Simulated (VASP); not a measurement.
# What PBE and r²SCANh cost for NiGa16N16

The system is a supercell of composition NiGa16N16 with a charge of +1 per cell. A run at the r²SCANh level (33 atoms, 1×1×1 k mesh) finished in 31 min in VASP, on one NVIDIA H100 GPU and 4 MPI ranks on an AMD EPYC 7R13 (Zen 3).

Cell: 33 atoms, edges of 6.437, 6.437 and 10.487 Å, angles of 90°, 90° and 120°, 11.40 Å³ per atom. Single points with forces, stress and populations, run with VASP 6.6.1. Settings: a 1×1×1 k mesh; spin-polarised; total moment held.

| Method | Basis | Largest force (eV/Å) | Net moment (μB) | Wall time | Hardware | Notes |
| --- | --- | --- | --- | --- | --- | --- |
| PBE | PAW (Ga_d, N, Ni), 520 eV | 0.063 | 1.00 | 2.9 min | 1 × NVIDIA H100 + 1 MPI rank, AMD EPYC 7R13 (Zen 3) |  |
| r²SCANh | PAW (Ga_d, N, Ni), 580 eV | 0.325 | 1.00 | 31 min | 1 × NVIDIA H100 + 4 MPI ranks, AMD EPYC 7R13 (Zen 3) | PRECFOCK = Fast; also fields on a grid |

No cost ratio is given, since the runs differ in hardware and settings. The time of r²SCANh includes a first step with PBE, which took 3.8 min. A busy host probably lengthened the run of PBE.

Each step of the r²SCANh run was launched with `mpirun -np 4 vasp_gam > vasp.out`.

Times are wall-clock times, each measured once on a host shared with other jobs, which makes it rough. Other jobs may have used the GPU too. The 1×1×1 mesh is coarse, and a denser one would cost more. Results belong to these settings; their convergence is not shown here.
